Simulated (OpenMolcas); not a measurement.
# How long does PBE0 take for C3H11AlO?

C3H11AlO (SMILES [CH3][Al-]([CH3])([CH3])[OH2+]) has 16 atoms, and is taken here as neutral and with spin multiplicity 3, which need not be its ground state. A run at the PBE0/6-31G* level (96 basis functions) finished in 2.7 min in OpenMolcas, on 1 thread of an Intel Xeon Platinum 8259CL (Cascade Lake). Every run below took under ten minutes.

Neighbour distances: Al–O 2.06 Å, Al–C 1.97 to 1.98 Å, O–H 0.96 Å, C–H 1.10 Å. Single points, computed with OpenMolcas 26.06. Settings: 6-31G* (96 functions); unrestricted. Hardware for each run: 1 thread of an Intel Xeon Platinum 8259CL (Cascade Lake).
- BLYP: 3.6 min; energy −438.27311 hartree, dipole 4.55 D
- PBE: 5.5 min; energy −447.68940 hartree, dipole 21.25 D
- M06-L: 4.6 min; energy −438.32721 hartree, dipole 4.65 D
- r²SCAN: 5.9 min; energy −438.21847 hartree, dipole 6.80 D
- HF: 26 s; energy −436.52581 hartree, dipole 4.32 D
- PBE0: 2.7 min; energy −438.01466 hartree, dipole 1.29 D

At the same numerical settings on the same kind of machine, r²SCAN took about 1.1 times as long as PBE, and PBE0 about 0.50 times. A ratio under one can come from fewer iterations or a quieter host. ⟨S²⟩ of the unrestricted determinant reaches 20.71, against 2.00 for a pure spin state.

The PBE0 run was launched with `pymolcas run.input > run.log`.

Each time is the wall time of a single run on a host shared with other jobs, which makes it rough. The results hold for the settings shown, and need not be converged.
